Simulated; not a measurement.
Timings for Sn4H8O4: PBE, PBE0 and more

Sn4H8O4 has 16 atoms, and is taken here as neutral and with spin multiplicity 3, which need not be its ground state. A run at the PBE0-D4/def2-TZVP level (372 basis functions) needed 1.8 min, on 4 threads of an Arm Neoverse V1.

Neighbour distances: Sn–O 1.99 Å, Sn–H 1.71 Å. Single points, run with an electronic-structure code. Settings: def2-TZVP (372 functions); unrestricted; no search from other starts; core potential. Hardware for each run: 4 threads of an Arm Neoverse V1.

Method     Energy (hartree)  Wall time  Notes
PBE-D4     −1162.64929       79 s       started from an earlier run
r²SCAN-D4  −1163.14139       5.4 min    started from an earlier run
PBE0-D4    −1162.64984       1.8 min

No ratio to PBE-D4 is drawn for r²SCAN-D4 or PBE0-D4, because of different settings or a start from an earlier run.

The PBE0-D4 run was launched with:
    dft run in.yaml --threads 4 --pin off --events-out ev --progress --plain --max-ram 6963MiB

Each time is the wall time of a single run on a shared host, where other jobs can slow it. The times of the program are those of a development build of December 2026. The results hold for the settings shown, and need not be converged.
